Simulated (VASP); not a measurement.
The cost of calculations on CeAs

The system is a crystal of composition CeAs. A run at the r²SCAN level (2 atoms, 7×7×7 k mesh) finished in 2.6 min in VASP, with 1 MPI rank on an AMD EPYC (Zen 5). Every run below took under five minutes.

Cell: 2 atoms, space group Fm-3m, edges of 4.285 Å, angles of 60°, 27.82 Å³ per atom. Single points, computed with VASP 6.6.1. Settings: a 7×7×7 k mesh; no spin polarisation. Each one ran with 1 MPI rank on an AMD EPYC (Zen 5).

Method  Basis                 Gap (eV)  Pressure (GPa)  Wall time
PBE     PAW (As, Ce), 500 eV  none      −3.9            20 s
r²SCAN  PAW (As, Ce), 800 eV  none      −3.8            2.6 min

No cost ratio is given, since the runs differ in settings. The time of r²SCAN includes a first step with PBE, which took 30 s.

Each step of the r²SCAN run was launched with:
    mpirun -np 1 vasp_std > vasp.out

Times are wall-clock times, each measured once on a host shared with other jobs, which makes it rough. The results hold for the settings shown, and need not be converged.
